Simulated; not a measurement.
# The cost of calculations on C3H8AlBO

C3H8AlBO has 14 atoms, and is taken here as neutral and with spin multiplicity 1. A run at the r²SCAN-D4/def2-SVP level (128 basis functions) took 1.4 s, on 2 threads of an Intel Xeon 6975P-C (Granite Rapids). Every run below took under ten seconds.

Neighbour distances include: Al–O 1.68 Å, Al–C 2.00 Å, Al–B 2.06 Å, C–O 1.34 Å. Single points, run with an electronic-structure code. Each one ran with 2 threads of an Intel Xeon 6975P-C (Granite Rapids).

| Method | Basis | Energy (hartree) | HOMO–LUMO gap (eV) | Wall time | Notes |
| --- | --- | --- | --- | --- | --- |
| r²SCAN-D4 | def2-SVP (128 functions) | −461.20934 | 2.63 | 1.4 s | no search from other starts |
| HF | STO-3G (42 functions) | −454.07410 | – | 0.16 s |  |

No cost ratio is given, since the runs differ in settings.

The r²SCAN-D4/def2-SVP run was launched with `dft run input.yaml --threads 2 --pin off --max-ram 5220MiB --events-out events.jsonl --progress --plain --runs-dir runs`.

Each time is the wall time of a single run on a shared host, where other jobs can slow it. The program was a development build of December 2026, and later builds may differ in speed. Unless noted, its times include a search for a lower state from other starts. Results belong to these settings; their convergence is not shown here.
